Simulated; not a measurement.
# CHBSi: results and run times by method

CHBSi has 4 atoms, and is taken here as neutral and with spin multiplicity 5, which need not be its ground state. A run at the CCSD(T)/def2-QZVPP level (214 basis functions) finished in 5.3 min, on 4 threads of an Arm Neoverse V2.

Neighbour distances: Si–C 1.68 Å, B–Si 1.86 Å, C–H 1.08 Å. Single points, computed with an electronic-structure code.

| Method | Basis | Energy (hartree) | Correlation energy (hartree) | Wall time | Hardware | Notes |
| --- | --- | --- | --- | --- | --- | --- |
| PBE | cc-pVDZ (51 functions) | −352.48722 | – | 3.0 s | 1 thread, Arm Neoverse V1 | unrestricted |
| B97M-V | cc-pVDZ (51 functions) | −352.67263 | – | 15 s | 1 thread, Arm Neoverse V1 | unrestricted |
| r²SCAN | cc-pVDZ (51 functions) | −352.67183 | – | 8.0 s | 1 thread, Arm Neoverse V1 | unrestricted |
| HF | cc-pVDZ (51 functions) | −351.81076 | – | 1.5 s | 1 thread, Arm Neoverse V1 | unrestricted |
| B3LYP | cc-pVDZ (51 functions) | −352.74160 | – | 2.1 s | 1 thread, Arm Neoverse V1 | unrestricted |
| PBE0 | cc-pVDZ (51 functions) | −352.52201 | – | 2.4 s | 1 thread, Arm Neoverse V1 | unrestricted |
| ωB97M-V | cc-pVDZ (51 functions) | −352.66755 | – | 11 s | 1 thread, Arm Neoverse V1 | unrestricted |
| B2PLYP | cc-pVDZ (51 functions) | −352.51982 | – | 3.0 s | 1 thread, Arm Neoverse V1 | 7 frozen orbitals; unrestricted |
| MP2 | cc-pVDZ (51 functions) | −352.01437 | −0.23051 | 6.0 s | 1 thread, Arm Neoverse V1 | 7 frozen orbitals; restricted open-shell; also forces |
| RPA@PBE | cc-pVDZ (51 functions) | −352.19798 | −0.42544 | 5.0 s | 1 thread, Arm Neoverse V1 | 7 frozen orbitals; unrestricted |
| CCSD(T) | cc-pVDZ (51 functions) | −352.06517 | −0.25442 | 13 s | 1 thread, Arm Neoverse V1 | 7 frozen orbitals; unrestricted |
| CCSD(T) | def2-TZVPP (118 functions) | −352.14377 | −0.30702 | 24 s | 1 × NVIDIA H100 + 2 threads, AMD EPYC 7R13 (Zen 3) | 7 frozen orbitals; unrestricted |
| CCSD(T) | def2-QZVPP (214 functions) | −352.17100 | −0.32348 | 5.3 min | 4 threads, Arm Neoverse V2 | 7 frozen orbitals; unrestricted |
| CCSDT(Q) | cc-pVDZ (51 functions) | −352.06947 | −0.25871 | 69 s | 1 thread, Arm Neoverse V1 | 7 frozen orbitals; unrestricted |

No ratio to PBE/cc-pVDZ is drawn for the higher levels, because of different hardware or settings or searches for a lower state. ⟨S²⟩ of the unrestricted determinant reaches 6.41, against 6.00 for a pure spin state. CCSDT(Q)/cc-pVDZ lies 4.30 millihartree below CCSD(T)/cc-pVDZ. The T1 diagnostic reaches 0.062, so coupled cluster is less dependable here than usual. A busy host probably lengthened the run of CCSD(T)/def2-TZVPP.

The CCSD(T)/def2-QZVPP run was launched with `dft run in.yaml --threads 4 --pin off --events-out ev --progress --plain --max-ram 9574MiB`.

Each time is the wall time of a single run on a shared host, where other jobs can slow it. Other jobs may have used the GPU too. The times of the program are those of a development build of December 2026. Unless noted, its times include a search for a lower state from other starts. The results hold for the settings shown, and need not be converged.
